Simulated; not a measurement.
# What PBE and RPA@PBE cost for Sn23H32

Sn23H32 has 55 atoms, and is taken here as neutral and with spin multiplicity 1. A run at the RPA@PBE/def2-SVP level (758 basis functions) took 21 s, on one NVIDIA H100 GPU and 11 threads of an AMD EPYC 7R13 (Zen 3), building on an earlier run.

Neighbour distances: Sn–Sn 2.81 to 2.92 Å, Sn–H 1.74 to 1.99 Å. Single points, computed with an electronic-structure code. Settings: no search from other starts; core potential; started from an earlier run. Each one ran with one NVIDIA H100 GPU and 11 threads of an AMD EPYC 7R13 (Zen 3).

| Method | Basis | Energy (hartree) | Correlation energy (hartree) | HOMO–LUMO gap (eV) | Wall time | Notes |
| --- | --- | --- | --- | --- | --- | --- |
| PBE-D4 | def2-SVP (758 functions) | −4948.50887 | – | 1.85 | 6.5 s | density fitting |
| r²SCAN-D4 | def2-TZVP (1342 functions) | −4950.57473 | – | 2.11 | 12 s | density fitting |
| PBE0-D4 | def2-SVP (758 functions) | −4948.78101 | – | 3.18 | 8.5 s | density fitting |
| MP2 | def2-SVP (758 functions) | −4928.54434 | −2.59613 | – | 15 s | 92 frozen orbitals |
| RPA@PBE | def2-SVP (758 functions) | −4930.16334 | −4.63098 | – | 21 s | 92 frozen orbitals |

No ratio to PBE-D4/def2-SVP is drawn for the higher levels, because of different settings or a start from an earlier run.

The RPA@PBE/def2-SVP run was launched with `dft run in.yaml --threads 11 --pin off --events-out ev --progress --plain --max-ram 174080MiB --backend cuda --devices 0, --max-vram 75GiB`.

Times are wall-clock times, each measured once on a host shared with other jobs, which makes it rough. The program was a development build of December 2026, and later builds may differ in speed. Results belong to these settings; their convergence is not shown here.
